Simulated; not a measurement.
# AlH5SeO3: results and run times by method

AlH5SeO3 has 10 atoms, and is taken here with a charge of +1 and with spin multiplicity 2. A run at the PBE0/def2-SVPD level (174 basis functions) needed 22 s, on 2 threads of an Arm Neoverse V2.

Neighbour distances: Al–Se 2.66 Å, Al–O 1.72 Å, Se–H 1.47 Å, O–H 0.96 Å. Single point, computed with an electronic-structure code. Settings: def2-SVPD (174 functions); unrestricted. PBE0 took 22 s on 2 threads of an Arm Neoverse V2. Result: energy −2871.32095 hartree.

Another geometry was used too. Neighbour distances: Al–Se 2.62 Å, Al–O 1.72 to 1.77 Å, Se–H 1.52 to 1.62 Å, O–H 0.69 to 0.97 Å. The geometry need not be a minimum. Single point with forces, computed with an electronic-structure code. Settings: cc-pVDZ (112 functions); unrestricted. HSE06 took 7.5 s on 4 threads of an Arm Neoverse V2. Result: energy −2871.62105 hartree.

The PBE0/def2-SVPD run was launched with `dft run input.yaml --threads 2 --pin off --max-ram 5220MiB --events-out events.jsonl --progress --plain --runs-dir runs`.

Each time is the wall time of a single run on a host shared with other jobs, which makes it rough. The program was a development build of December 2026, and later builds may differ in speed. Unless noted, its times include a search for a lower state from other starts. The results hold for the settings shown, and need not be converged.
